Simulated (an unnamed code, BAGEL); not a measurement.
# The cost of calculations on C3H3FO

C3H3FO (SMILES FC1=CCO1) has 8 atoms, and is taken here as neutral and with spin multiplicity 1. A run at the B3LYP/def2-SVP level (85 basis functions) needed 11 s in BAGEL, on 1 thread of an Arm Neoverse N1. Every run below took under a minute.

Neighbour distances: C–F 1.32 Å, C–O 1.36 to 1.45 Å, C–C 1.33 to 1.51 Å, C–H 1.06 to 1.09 Å. Single points, computed with BAGEL 1.2.2. Settings: def2-SVP (85 functions); density fitting with qzvpp-jkfit. Each one ran with 1 thread of an Arm Neoverse N1.
- HF: 1.8 s; energy −289.33747 hartree, HOMO–LUMO gap 14.87 eV, dipole 2.44 D
- B3LYP: 11 s; energy −290.88816 hartree, HOMO–LUMO gap 7.30 eV, dipole 1.92 D
- PBE0: 11 s; energy −290.58224 hartree, HOMO–LUMO gap 7.81 eV, dipole 1.96 D

No ratio to HF is drawn for B3LYP or PBE0, because of a very short run.

Neighbour distances: C–F 1.32 Å, C–O 1.36 to 1.45 Å, C–C 1.33 to 1.51 Å, C–H 1.06 to 1.09 Å. Single point, run with the unnamed code. Settings: def2-SVP (85 functions); no search from other starts. r²SCAN-D4 took 0.74 s on 2 threads of an Intel Xeon 6975P-C (Granite Rapids). Result: energy −290.74089 hartree.

The B3LYP run was launched with `BAGEL_NUM_THREADS=1 BAGEL input.json > input.out`.

Each time is the wall time of a single run on a shared host, where other jobs can slow it. The times of the unnamed code are those of a development build of December 2026. The results hold for the settings shown, and need not be converged.
